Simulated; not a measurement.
Timings for C2FLiZn: PBE0 and CCSD(T)

C2FLiZn has 5 atoms, and is taken here as neutral and with spin multiplicity 1. A run at the CCSD(T)/def2-TZVP level (155 basis functions) took 3.0 min, on 1 thread of an Intel Xeon at 2.5 GHz (Skylake/Cascade Lake).

Neighbour distances include: Zn–F 1.87 Å, Zn–C 1.91 to 2.14 Å, Li–Zn 2.55 Å, C–C 1.27 Å. Single points, computed with an electronic-structure code. Each run used 1 thread of an Intel Xeon at 2.5 GHz (Skylake/Cascade Lake).

Method   Basis                       Energy (hartree)  Correlation energy (hartree)  HOMO–LUMO gap (eV)  Dipole (D)  Wall time  Notes
PBE0     def2-TZVPD (182 functions)  −1962.54456       –                             3.92                5.19        18 s       also forces
CCSD(T)  def2-TZVP (155 functions)   −1961.68597       −1.22289                      –                   –           3.0 min    8 frozen orbitals

No ratio is drawn from the two times, since the runs differ in settings.

The CCSD(T)/def2-TZVP run was launched with:
    dft run input.yaml --threads 1 --pin off --max-ram 2610MiB --events-out events.jsonl --progress --plain --runs-dir runs

Each time is the wall time of a single run on a shared host, where other jobs can slow it. The program was a development build of December 2026, and later builds may differ in speed. Unless noted, its times include a search for a lower state from other starts. The results hold for the settings shown, and need not be converged.
